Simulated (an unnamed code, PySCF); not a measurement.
How long does CCSD(T) take for SnN4H8?

SnN4H8 (SMILES [NH2][Sn]([NH2])([NH2])[NH2]) has 13 atoms, and is taken here as neutral and with spin multiplicity 1. A run at the CCSD(T)/def2-TZVPP level (286 basis functions) took 14 s in the unnamed code, on one NVIDIA H100 GPU and 2 threads of an AMD EPYC 7R13 (Zen 3).

Neighbour distances: Sn–N 2.02 Å, N–H 1.01 Å. Single points, computed with the unnamed code. Settings: core potential. Each run used one NVIDIA H100 GPU and 2 threads of an AMD EPYC 7R13 (Zen 3).

Method     Basis                       Energy (hartree)  Correlation energy (hartree)  HOMO–LUMO gap (eV)  Wall time  Notes
LDA        def2-TZVPP (286 functions)  −436.09464        –                             4.28                4.4 s
BLYP-D4    def2-TZVPP (286 functions)  −438.15155        –                             4.18                5.5 s
B97M-V     def2-TZVPP (286 functions)  −438.22538        –                             4.83                7.0 s
r²SCAN-D4  def2-TZVPP (286 functions)  −438.22447        –                             5.01                6.5 s      also forces
HSE06-D4   def2-TZVPP (286 functions)  −438.00619        –                             5.86                6.0 s
PBE0-D4    def2-TZVPP (286 functions)  −438.01989        –                             6.63                6.0 s
ωB97X-V    def2-TZVPP (286 functions)  −438.17645        –                             11.03               9.0 s
PBE-QIDH   def2-TZVPP (286 functions)  −437.79221        –                             –                   8.0 s      8 frozen orbitals
MP2        def2-QZVPP (550 functions)  −437.43282        −1.47800                      –                   9.5 s      8 frozen orbitals
RPA@PBE    def2-TZVPP (286 functions)  −437.71407        −1.83771                      –                   8.0 s      8 frozen orbitals
CCSD(T)    def2-TZVPP (286 functions)  −437.20728        −1.26636                      –                   14 s       8 frozen orbitals

No ratio to LDA/def2-TZVPP is drawn for the higher levels, because of different settings or a GPU on a shared host.

Neighbour distances: Sn–N 2.02 Å, N–H 1.01 Å. Single points, run with PySCF 2.14.0. Settings: density fitting; core potential. Each one ran with 4 threads of an Intel Xeon Platinum 8559C (Emerald Rapids).

Method     Basis                       Energy (hartree)  Correlation energy (hartree)  HOMO–LUMO gap (eV)  Notes
PBE-D4     def2-TZVPP (286 functions)  −438.00005        –                             4.31
r²SCAN-D4  def2-TZVPP (286 functions)  −438.22460        –                             5.01
B3LYP-D4   def2-TZVPP (286 functions)  −438.35757        –                             6.03
B2PLYP     def2-TZVPP (286 functions)  −437.88310        –                             –                   8 frozen orbitals
MP2        def2-TZVPP (286 functions)  −437.14292        −1.20213                      –                   8 frozen orbitals
CCSD(T)    def2-SVP (122 functions)    −436.51671        −0.87883                      –                   8 frozen orbitals

The CCSD(T)/def2-TZVPP run was launched with:
    dft run in.yaml --threads 2 --pin off --events-out ev --progress --plain --max-ram 32768MiB --backend cuda --devices 0, --max-vram 18GiB

Times are wall-clock times, each measured once on a host shared with other jobs, which makes it rough. Other jobs may have used the GPU too. The unnamed code was a development build of December 2026, and later builds may differ in speed. Unless noted, its times include a search for a lower state from other starts. The results hold for the settings shown, and need not be converged.
